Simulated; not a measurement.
# The cost of calculations on CH6N2Se

CH6N2Se (SMILES NC[NH2+][Se-]) has 10 atoms, and is taken here as neutral and with spin multiplicity 1. A run at the r²SCAN-D4/def2-SVP level (104 basis functions) took 1.5 s, on 2 threads of an Arm Neoverse V2. Every run below took under ten seconds.

Neighbour distances: N–Se 2.05 Å, C–N 1.44 to 1.47 Å, N–H 1.01 to 1.02 Å, C–H 1.09 to 1.10 Å. Single points, run with an electronic-structure code. Each run used 2 threads of an Arm Neoverse V2.

| Method | Basis | Energy (hartree) | Wall time | Notes |
| --- | --- | --- | --- | --- |
| r²SCAN-D4 | def2-SVP (104 functions) | −2552.23549 | 1.5 s | no search from other starts |
| HF | STO-3G (39 functions) | −2521.86488 | 0.16 s |  |

No ratio is drawn from the two times, since the runs differ in settings.

The r²SCAN-D4/def2-SVP run was launched with `dft run input.yaml --threads 2 --pin off --max-ram 4350MiB --events-out events.jsonl --progress --plain --runs-dir runs`.

Times are wall-clock times, each measured once on a host shared with other jobs, which makes it rough. The times of the program are those of a development build of December 2026. Unless noted, its times include a search for a lower state from other starts. The results hold for the settings shown, and need not be converged.
